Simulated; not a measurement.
# What HF and r²SCAN cost for C4H8BF

C4H8BF (SMILES CC=CCBF) has 14 atoms, and is taken here as neutral and with spin multiplicity 1. A run at the r²SCAN-D4/def2-SVP level (124 basis functions) finished in 2.1 s, on 2 threads of an Intel Xeon at 2.7 GHz. Every run below took under ten seconds.

Neighbour distances include: B–F 1.32 Å, C–C 1.33 to 1.51 Å, B–C 1.58 Å, C–H 1.08 to 1.09 Å. Single points, computed with an electronic-structure code. Hardware for each run: 2 threads of an Intel Xeon at 2.7 GHz.

| Method | Basis | Energy (hartree) | Wall time | Notes |
| --- | --- | --- | --- | --- |
| r²SCAN-D4 | def2-SVP (124 functions) | −281.59074 | 2.1 s | no search from other starts |
| HF | STO-3G (38 functions) | −276.71358 | 0.33 s |  |

No cost ratio is given, since the runs differ in settings.

The r²SCAN-D4/def2-SVP run was launched with `dft run input.yaml --threads 2 --pin off --max-ram 4350MiB --events-out events.jsonl --progress --plain --runs-dir runs`.

Each time is the wall time of a single run on a host shared with other jobs, which makes it rough. The program was a development build of December 2026, and later builds may differ in speed. Unless noted, its times include a search for a lower state from other starts. Results belong to these settings; their convergence is not shown here.
